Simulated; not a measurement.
# CH8NSbSi: results and run times by method

CH8NSbSi (SMILES C[SiH2][NH][SbH2]) has 12 atoms, and is taken here as neutral and with spin multiplicity 1. A run at the CCSD(T)/def2-TZVPP level (266 basis functions) finished in 4.6 min, on 4 threads of an Arm Neoverse V1. Every run below took under five minutes.

Neighbour distances include: Sb–N 2.02 Å, Si–N 1.72 Å, Si–C 1.87 Å, Sb–H 1.72 Å. Single points, run with an electronic-structure code. Settings: core potential. Each run used 4 threads of an Arm Neoverse V1.

| Method | Basis | Energy (hartree) | Correlation energy (hartree) | HOMO–LUMO gap (eV) | Dipole (D) | Wall time | Notes |
| --- | --- | --- | --- | --- | --- | --- | --- |
| BLYP-D4 | def2-TZVPP (266 functions) | −627.40158 | – | 4.25 | – | 2.5 s |  |
| revPBE-D4 | def2-TZVPP (266 functions) | −627.46625 | – | 4.33 | – | 2.5 s |  |
| B97M-V | def2-TZVPP (266 functions) | −627.40816 | – | 4.83 | – | 13 s |  |
| r²SCAN-D4 | def2-TZVPP (266 functions) | −627.49796 | – | 4.84 | 0.81 | 6.0 s | also forces |
| HSE06-D4 | def2-TZVPP (266 functions) | −627.24438 | – | 5.61 | – | 4.2 s |  |
| PBE0-D4 | def2-TZVPP (266 functions) | −627.25940 | – | 6.38 | – | 3.7 s |  |
| ωB97X-V | def2-TZVPP (266 functions) | −627.39482 | – | 10.68 | – | 10 s |  |
| B2PLYP | def2-TZVPP (266 functions) | −627.06976 | – | – | – | 7.5 s | 11 frozen orbitals |
| MP2 | def2-QZVPP (506 functions) | −626.40868 | −1.15010 | – | – | 25 s | 11 frozen orbitals |
| RPA@PBE | def2-TZVPP (266 functions) | −626.59420 | −1.40977 | – | – | 6.5 s | 11 frozen orbitals |
| CCSD(T) | def2-TZVPP (266 functions) | −626.18666 | −0.94472 | – | – | 4.6 min | 11 frozen orbitals |

With matching settings and hardware, B2PLYP/def2-TZVPP took about 3.0 times as long as BLYP-D4/def2-TZVPP, RPA@PBE/def2-TZVPP about 2.6 times and CCSD(T)/def2-TZVPP about 110 times. No ratio to BLYP-D4/def2-TZVPP is drawn for r²SCAN-D4/def2-TZVPP or MP2/def2-QZVPP, since the runs differ in settings.

The CCSD(T)/def2-TZVPP run was launched with `dft run in.yaml --threads 4 --pin off --events-out ev --progress --plain --max-ram 10444MiB`.

Times are wall-clock times, each measured once on a host shared with other jobs, which makes it rough. The times of the program are those of a development build of December 2026. Unless noted, its times include a search for a lower state from other starts. Results belong to these settings; their convergence is not shown here.
